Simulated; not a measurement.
# Timings for ZnBSiH3: PBE, CCSD(T) and more

ZnBSiH3 has 6 atoms, and is taken here as neutral and with spin multiplicity 1. A run at the CCSD(T)/def2-TZVPP level (179 basis functions) finished in 37 s, on 2 threads of an Arm Neoverse V1.

Neighbour distances: Zn–B 2.07 Å, B–Si 1.83 Å, Si–H 1.48 to 1.49 Å, B–H 1.19 Å. Single points, run with an electronic-structure code. Settings: def2-TZVPP (179 functions). Each one ran with 2 threads of an Arm Neoverse V1.

| Method | Energy (hartree) | Correlation energy (hartree) | HOMO–LUMO gap (eV) | Wall time | Notes |
| --- | --- | --- | --- | --- | --- |
| PBE-D4 | −2095.01083 | – | – | 3.2 s |  |
| r²SCAN-D4 | −2095.40149 | – | – | 5.5 s |  |
| B3LYP-D4 | −2095.55127 | – | – | 2.7 s |  |
| PBE0-D4 | −2095.05514 | – | 2.64 | 3.1 s |  |
| ωB97M-V | −2095.31669 | – | – | 9.5 s |  |
| CCSD(T) | −2093.81655 | −0.75316 | – | 37 s | 15 frozen orbitals |

With matching settings and hardware, r²SCAN-D4 took about 1.7 times as long as PBE-D4, ωB97M-V about 2.9 times and CCSD(T) about 11 times.

The CCSD(T) run was launched with `dft run in.yaml --threads 2 --pin off --events-out ev --progress --plain --max-ram 4352MiB`.

Each time is the wall time of a single run on a shared host, where other jobs can slow it. The times of the program are those of a development build of December 2026. Unless noted, its times include a search for a lower state from other starts. The results hold for the settings shown, and need not be converged.
